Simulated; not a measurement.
# CH4B2O: results and run times by method

CH4B2O (SMILES B=COB) has 8 atoms, and is taken here as neutral and with spin multiplicity 1. A run at the CCSD(T)/def2-TZVPP level (180 basis functions) needed 21 s, on 2 threads of an Intel Xeon Platinum 8375C (Ice Lake). Every run below took under a minute.

Neighbour distances include: C–O 1.38 Å, B–O 1.35 Å, B–C 1.39 Å, C–H 1.09 Å. Single points, computed with an electronic-structure code. Settings: def2-TZVPP (180 functions). Each one ran with 2 threads of an Intel Xeon Platinum 8375C (Ice Lake).

| Method | Energy (hartree) | Correlation energy (hartree) | HOMO–LUMO gap (eV) | Wall time | Notes |
| --- | --- | --- | --- | --- | --- |
| PBE-D4 | −165.20653 | – | – | 1.6 s |  |
| r²SCAN-D4 | −165.32564 | – | – | 2.4 s |  |
| B3LYP-D4 | −165.45068 | – | – | 1.8 s |  |
| PBE0-D4 | −165.22175 | – | 4.33 | 1.8 s |  |
| ωB97M-V | −165.35745 | – | – | 4.7 s |  |
| CCSD(T) | −165.06870 | −0.64035 | – | 21 s | 4 frozen orbitals |

At the same numerical settings on the same kind of machine, r²SCAN-D4 took about 1.5 times as long as PBE-D4, ωB97M-V about 3.0 times and CCSD(T) about 13 times.

Neighbour distances at the start include: C–O 1.38 Å, B–O 1.32 Å, B–C 1.39 Å, C–H 1.10 Å. Geometry optimisations, computed with an electronic-structure code.

| Method | Basis | Energy (hartree) | Dipole (D) | Wall time | Hardware |
| --- | --- | --- | --- | --- | --- |
| r²SCAN | def2-SVP (76 functions) | −165.13296 | 1.53 | 34 s | 1 thread, Arm Neoverse V1 |
| PBE0-D4 | def2-TZVP (148 functions) | −165.22072 | 1.45 | 22 s | 2 threads, Intel Xeon Platinum 8375C (Ice Lake) |

No cost ratio is given, since the runs differ in hardware and settings.

The CCSD(T)/def2-TZVPP run was launched with `dft run in.yaml --threads 2 --pin off --events-out ev --progress --plain --max-ram 4352MiB`.

Times are wall-clock times, each measured once on a shared host, where other jobs can slow it. The program was a development build of December 2026, and later builds may differ in speed. Unless noted, its times include a search for a lower state from other starts. Results belong to these settings; their convergence is not shown here.
